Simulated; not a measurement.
What PBE and CCSD(T) cost for Zr3Si3

Zr3Si3 has 6 atoms, and is taken here as neutral and with spin multiplicity 3, which need not be its ground state. A run at the CCSD(T)/def2-SVP level (147 basis functions) took 4.8 min, on 4 threads of an Arm Neoverse V1, building on an earlier run. Every run below took under five minutes.

Neighbour distances: Zr–Zr 2.82 to 3.19 Å, Zr–Si 2.52 to 2.59 Å, Si–Si 2.57 Å. Single points, computed with an electronic-structure code. Settings: unrestricted; no search from other starts; core potential; started from an earlier run. Each run used 4 threads of an Arm Neoverse V1.

Method     Basis                      Energy (hartree)  Correlation energy (hartree)  Wall time  Notes
PBE-D4     def2-TZVP (231 functions)  −1009.26223       –                             13 s
r²SCAN-D4  def2-TZVP (231 functions)  −1009.60562       –                             34 s
HF         def2-TZVP (231 functions)  −1006.21330       –                             36 s
PBE0-D4    def2-TZVP (231 functions)  −1009.22294       –                             23 s
ωB97M-V    def2-TZVP (231 functions)  −1009.23850       –                             1.7 min
MP2        def2-TZVP (231 functions)  −1007.57677       −1.36345                      25 s       15 frozen orbitals
CCSD(T)    def2-SVP (147 functions)   −1007.04550       −1.17176                      4.8 min    15 frozen orbitals

No ratio to PBE-D4/def2-TZVP is drawn for the higher levels, because of different settings or a start from an earlier run. ⟨S²⟩ of the unrestricted determinant reaches 3.24, against 2.00 for a pure spin state. The T1 diagnostic reaches 0.073, so coupled cluster is less dependable here than usual.

The CCSD(T)/def2-SVP run was launched with:
    dft run in.yaml --threads 4 --pin off --events-out ev --progress --plain --max-ram 4787MiB

Times are wall-clock times, each measured once on a host shared with other jobs, which makes it rough. The times of the program are those of a development build of December 2026. Results belong to these settings; their convergence is not shown here.
